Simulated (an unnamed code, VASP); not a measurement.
# How long does r²SCAN take for La2GaP3?

The system is a crystal of composition La2GaP3. A relaxation of cell and atoms at the r²SCAN+rVV10 level (6 atoms, 8×8×8 k mesh) needed 4.4 min in the unnamed code, on 2 threads of an AMD EPYC 7R13 (Zen 3).

Starting cell: 6 atoms, space group Immm, edges of 8.050 Å, angles of 151.3°, 146° and 45.1°, 23.31 Å³ per atom. Relaxation of cell and atoms, run with the unnamed code. Further output: fields on a grid. Settings: plane waves to 500 eV with PAW; an 8×8×8 k mesh; no spin polarisation. r²SCAN+rVV10 took 4.4 min on 2 threads of an AMD EPYC 7R13 (Zen 3). Result: relaxed volume 24.05 Å³/atom, no gap.

The cell is the same as at the start above. Single point with forces, stress and fields on a grid, run with VASP 6.6.1. Settings: plane waves to 500 eV with PAW (Ga_d, La, P); a 6×6×6 k mesh; no spin polarisation; PBEsol. Result: no gap, pressure 0.0 GPa.

The r²SCAN+rVV10 run was launched with `dft run input.yaml --threads 2 --pin off --max-ram 18432MiB --backend cpu --events-out ev --progress --plain --runs-dir out`.

Times are wall-clock times, each measured once on a host shared with other jobs, which makes it rough. The times of the unnamed code are those of a development build of December 2026. Results belong to these settings; their convergence is not shown here.
